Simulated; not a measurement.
# Mg32S33: results and run times by method

The system is a supercell of composition Mg32S33 with a charge of −2 per cell. A run at the HSE06 level (65 atoms, 1×1×1 shifted k mesh) finished in 25 s, on one NVIDIA H100 GPU and 4 threads of an AMD EPYC 7R13 (Zen 3).

Cell: 65 atoms, edges of 11.303 Å, angles of 90°, 22.22 Å³ per atom. Single point with forces, populations and analysis of states, computed with an electronic-structure code. Settings: plane waves to 420 eV with PAW; a 1×1×1 shifted k mesh; no spin polarisation; symmetry off. HSE06 took 25 s on one NVIDIA H100 GPU and 4 threads of an AMD EPYC 7R13 (Zen 3). Result: gap 3.36 eV, largest force 0.094 eV/Å.

Starting cell: 65 atoms, edges of 11.303 Å, angles of 90°, 22.22 Å³ per atom. Its atoms' positions may differ from those above. Relaxation of the atoms, run with an electronic-structure code. Further output: populations. Settings: plane waves to 420 eV with PAW; a 1×1×1 shifted k mesh; no spin polarisation; symmetry off. PBEsol took 5.0 s on one NVIDIA H100 GPU and 4 threads of an AMD EPYC 7R13 (Zen 3). Result: gap 2.31 eV.

The HSE06 run was launched with `dft run in.yaml --threads 4 --pin off --max-ram 42750MiB --runs-dir r --events-out ev --progress --plain --backend cuda --devices 0, --max-vram 37GiB`.

Times are wall-clock times, each measured once on a host shared with other jobs, which makes it rough. Other jobs may have used the GPU too. The times of the program are those of a development build of December 2026. Gaps lie between the cell's highest filled and lowest empty level on the k mesh. The results hold for the settings shown, and need not be converged.
